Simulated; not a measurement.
# Ag3O at 9 levels of theory: results, times and hardware

Ag3O has 4 atoms, and is taken here with a charge of +1 and with spin multiplicity 1. A run at the CCSD(T)/def2-TZVP level (151 basis functions) needed 44 s, on 4 threads of an Arm Neoverse V2, building on an earlier run. Every run below took under a minute.

Neighbour distances: Ag–Ag 3.58 Å, Ag–O 2.07 Å. Single points, computed with an electronic-structure code. Settings: no search from other starts. Each run used 4 threads of an Arm Neoverse V2.

| Method | Basis | Energy (hartree) | Correlation energy (hartree) | HOMO–LUMO gap (eV) | Wall time | Notes |
| --- | --- | --- | --- | --- | --- | --- |
| PBE-D4 | def2-TZVP (151 functions) | −515.94753 | – | 1.33 | 1.4 s | core potential; started from an earlier run |
| r²SCAN-D4 | def2-TZVP (151 functions) | −516.09156 | – | 1.76 | 4.0 s | core potential; started from an earlier run; also forces |
| HF | STO-3G (86 functions) | −15513.33601 | – | 9.48 | 1.5 s |  |
| B3LYP-D4 | def2-TZVP (151 functions) | −516.14921 | – | 3.08 | 2.4 s | core potential; started from an earlier run |
| LC-ωPBE | def2-TZVP (151 functions) | −516.00167 | – | 8.41 | 1.9 s | core potential; started from an earlier run |
| PBE0-D4 | def2-TZVP (151 functions) | −515.88942 | – | 3.63 | 2.2 s | core potential; started from an earlier run |
| PBE-QIDH | def2-TZVP (151 functions) | −515.50938 | – | – | 4.4 s | 1 frozen orbital; core potential; started from an earlier run |
| RPA@PBE | def2-TZVP (151 functions) | −515.13932 | −2.17410 | – | 4.1 s | 1 frozen orbital; core potential; started from an earlier run |
| CCSD(T) | def2-TZVP (151 functions) | −514.64514 | −1.59911 | – | 44 s | 1 frozen orbital; core potential; started from an earlier run |

No ratio to PBE-D4/def2-TZVP is drawn for the higher levels, because of different settings or a start from an earlier run.

The CCSD(T)/def2-TZVP run was launched with `dft run in.yaml --threads 4 --pin off --events-out ev --progress --plain --max-ram 3916MiB`.

Times are wall-clock times, each measured once on a shared host, where other jobs can slow it. The program was a development build of December 2026, and later builds may differ in speed. The results hold for the settings shown, and need not be converged.
